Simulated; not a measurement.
The cost of calculations on Li4F5

Li4F5 has 9 atoms, and is taken here with a charge of −1 and with spin multiplicity 1. A run at the CCSD(T)/def2-SVPD level (163 basis functions) needed 91 s, on 4 threads of an Arm Neoverse V1, building on an earlier run.

Neighbour distances: Li–F 1.78 to 1.89 Å, Li–Li 2.45 Å. Single points, run with an electronic-structure code. Settings: no search from other starts; started from an earlier run. Hardware for each run: 4 threads of an Arm Neoverse V1.

Method      Basis                       Energy (hartree)  Correlation energy (hartree)  HOMO–LUMO gap (eV)  Wall time  Notes
BLYP-D4     def2-TZVPD (268 functions)  −530.13811        –                             5.58                3.8 s
PBE-D4      def2-TZVPD (268 functions)  −529.59183        –                             5.60                3.9 s      also forces
r²SCAN-D4   def2-TZVPD (268 functions)  −529.92989        –                             6.42                6.0 s
BHLYP-D4    def2-TZVPD (268 functions)  −529.98301        –                             9.97                4.9 s
PBE0-D4     def2-TZVPD (268 functions)  −529.59659        –                             7.91                4.4 s
r²SCAN0-D4  def2-TZVPD (268 functions)  −529.85692        –                             8.37                7.5 s
MP2         def2-TZVPD (268 functions)  −529.31779        −1.51531                      –                   5.5 s      5 frozen orbitals
CCSD(T)     def2-SVPD (163 functions)   −528.34936        −1.13767                      –                   91 s       5 frozen orbitals

No ratio to PBE-D4/def2-TZVPD is drawn for the higher levels, since the runs differ in settings.

The CCSD(T)/def2-SVPD run was launched with:
    dft run in.yaml --threads 4 --pin off --events-out ev --progress --plain --max-ram 4787MiB

Times are wall-clock times, each measured once on a shared host, where other jobs can slow it. The program was a development build of December 2026, and later builds may differ in speed. The results hold for the settings shown, and need not be converged.
